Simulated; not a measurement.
# CH3FOS: results and run times by method

CH3FOS (SMILES OC(F)S) has 7 atoms, and is taken here as neutral and with spin multiplicity 1. A run at the CCSD(T)/def2-TZVP level (148 basis functions) finished in 38 s, on 1 thread of an Arm Neoverse V2. Every run below took under a minute.

Neighbour distances include: C–S 1.84 Å, C–F 1.37 Å, C–O 1.35 Å, S–H 1.35 Å. Single points, run with an electronic-structure code. Each run used 1 thread of an Arm Neoverse V2.

| Method | Basis | Energy (hartree) | Correlation energy (hartree) | HOMO–LUMO gap (eV) | Dipole (D) | Wall time | Notes |
| --- | --- | --- | --- | --- | --- | --- | --- |
| PBE0 | def2-TZVPD (190 functions) | −612.91288 | – | 7.31 | 0.50 | 6.3 s | also forces |
| CCSD(T) | def2-TZVP (148 functions) | −612.42324 | −0.88125 | – | – | 38 s | 8 frozen orbitals |

No cost ratio is given, since the runs differ in settings.

Another geometry was used too. Neighbour distances include: C–S 1.86 Å, C–F 1.37 Å, C–O 1.34 Å, S–H 1.33 Å. Single point, computed with an electronic-structure code. Settings: def2-SVP (75 functions); no search from other starts. r²SCAN-D4 took 1.6 s on 1 thread of an Arm Neoverse V2. Result: energy −612.73996 hartree.

The CCSD(T)/def2-TZVP run was launched with `dft run input.yaml --threads 1 --pin off --max-ram 2610MiB --events-out events.jsonl --progress --plain --runs-dir runs`.

Each time is the wall time of a single run on a host shared with other jobs, which makes it rough. The times of the program are those of a development build of December 2026. Unless noted, its times include a search for a lower state from other starts. The results hold for the settings shown, and need not be converged.
